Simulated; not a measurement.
# The cost of calculations on CH3BrZn

CH3BrZn has 6 atoms, and is taken here as neutral and with spin multiplicity 3, which need not be its ground state. A run at the RPA@PBE0/cc-pVTZ level (183 basis functions) needed 6.6 min, on 4 threads of an Arm Neoverse V1. Every run below took under ten minutes.

Neighbour distances: Zn–Br 2.25 Å, Zn–C 1.93 Å, C–H 1.09 Å. Single points, computed with an electronic-structure code. Settings: def2-TZVP (145 functions); unrestricted; no search from other starts. Each run used 4 threads of an AMD EPYC 7R43 (Zen 3).

| Method | Energy (hartree) | Wall time | Notes |
| --- | --- | --- | --- |
| PBE-D4 | −4392.62601 | 22 s | started from an earlier run |
| r²SCAN-D4 | −4393.27635 | 17 s | started from an earlier run |
| PBE0-D4 | −4392.73074 | 35 s |  |

No ratio to PBE-D4 is drawn for r²SCAN-D4 or PBE0-D4, because of different settings or a start from an earlier run.

Neighbour distances: Zn–Br 2.25 Å, Zn–C 1.93 Å, C–H 1.09 Å. Single point, run with an electronic-structure code. Settings: cc-pVTZ (183 functions); unrestricted. RPA@PBE0 (15 frozen orbitals) took 6.6 min on 4 threads of an Arm Neoverse V1. Result: energy −4391.39142 hartree, correlation energy −1.64433 hartree.

The RPA@PBE0/cc-pVTZ run was launched with `dft run in.yaml --threads 4 --pin off --events-out ev --progress --plain --max-ram 10444MiB`.

Times are wall-clock times, each measured once on a shared host, where other jobs can slow it. The times of the program are those of a development build of December 2026. Unless noted, its times include a search for a lower state from other starts. Results belong to these settings; their convergence is not shown here.
